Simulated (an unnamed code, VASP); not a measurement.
# The cost of calculations on YGaI

The system is a crystal of composition YGaI. A run at the r²SCAN level (6 atoms, 8×8×3 k mesh) needed 11 min in VASP, with 1 MPI rank on an Intel Xeon.

Starting cell: 6 atoms, space group P-3m1, edges of 4.180, 4.180 and 12.120 Å, angles of 90°, 90° and 120°, 30.56 Å³ per atom. Relaxation of cell and atoms, run with the unnamed code. Settings: plane waves to 420 eV with PAW; a 12×12×4 k mesh; no spin polarisation; PBE. Result: relaxed volume 31.52 Å³/atom, no gap.

Another cell: 6 atoms, space group P-3m1, edges of 4.180, 4.180 and 11.806 Å, angles of 90°, 90° and 120°, 29.78 Å³ per atom. Single point with forces and stress, computed with VASP 6.6.1. Settings: plane waves to 550 eV with PAW (Ga_d, I, Y_sv); an 8×8×3 k mesh; no spin polarisation. r²SCAN took 11 min with 1 MPI rank on an Intel Xeon. Result: no gap, pressure 0.0 GPa, largest force 0.021 eV/Å.

The time of r²SCAN includes a first step with PBE, which took 3.1 min.

Each step of the r²SCAN run was launched with `mpirun -np 1 vasp_std > vasp.out`.

Times are wall-clock times, each measured once on a host shared with other jobs, which makes it rough. The unnamed code was a development build of December 2026. The results hold for the settings shown, and need not be converged.
